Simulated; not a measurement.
Timings for CH9FN2Si2: PBE, CCSD(T) and more

CH9FN2Si2 (SMILES C[SiH](N)[SiH](N)F) has 15 atoms, and is taken here as neutral and with spin multiplicity 1. A run at the CCSD(T)/def2-TZVPP level (334 basis functions) finished in 6.5 s, on one NVIDIA H100 GPU and 2 threads of an AMD EPYC 7R13 (Zen 3). Every run below took under ten seconds.

Neighbour distances include: Si–Si 2.34 Å, Si–F 1.62 Å, Si–N 1.70 to 1.74 Å, Si–C 1.87 Å. Single points, run with an electronic-structure code. Each run used one NVIDIA H100 GPU and 2 threads of an AMD EPYC 7R13 (Zen 3).

Method     Basis                       Energy (hartree)  Correlation energy (hartree)  HOMO–LUMO gap (eV)  Dipole (D)  Wall time  Notes
PBE-D4     def2-TZVPP (334 functions)  −831.54631        –                             4.98                2.32        2.6 s      also forces
r²SCAN-D4  def2-TZVPP (334 functions)  −831.95188        –                             5.62                2.32        2.6 s      also forces
B3LYP-D4   def2-TZVPP (334 functions)  −832.19870        –                             6.72                2.26        2.5 s      also forces
PBE0-D4    def2-TZVPP (334 functions)  −831.62050        –                             7.14                –           2.0 s
ωB97X-V    def2-TZVPP (334 functions)  −831.95892        –                             11.48               –           3.1 s
B2PLYP     def2-TZVPP (334 functions)  −831.70867        –                             –                   –           2.7 s      14 frozen orbitals
MP2        def2-QZVPP (638 functions)  −830.80868        −1.18748                      –                   –           4.2 s      14 frozen orbitals
CCSD(T)    def2-TZVPP (334 functions)  −830.78649        −1.19611                      –                   –           6.5 s      14 frozen orbitals

No ratio to PBE-D4/def2-TZVPP is drawn for the higher levels, because of different settings or a GPU on a shared host.

The CCSD(T)/def2-TZVPP run was launched with:
    dft run in.yaml --threads 2 --pin off --events-out ev --progress --plain --max-ram 22528MiB --backend cuda --devices 0, --max-vram 18GiB

Each time is the wall time of a single run on a shared host, where other jobs can slow it. Other jobs may have used the GPU too. The program was a development build of December 2026, and later builds may differ in speed. Unless noted, its times include a search for a lower state from other starts. Results belong to these settings; their convergence is not shown here.
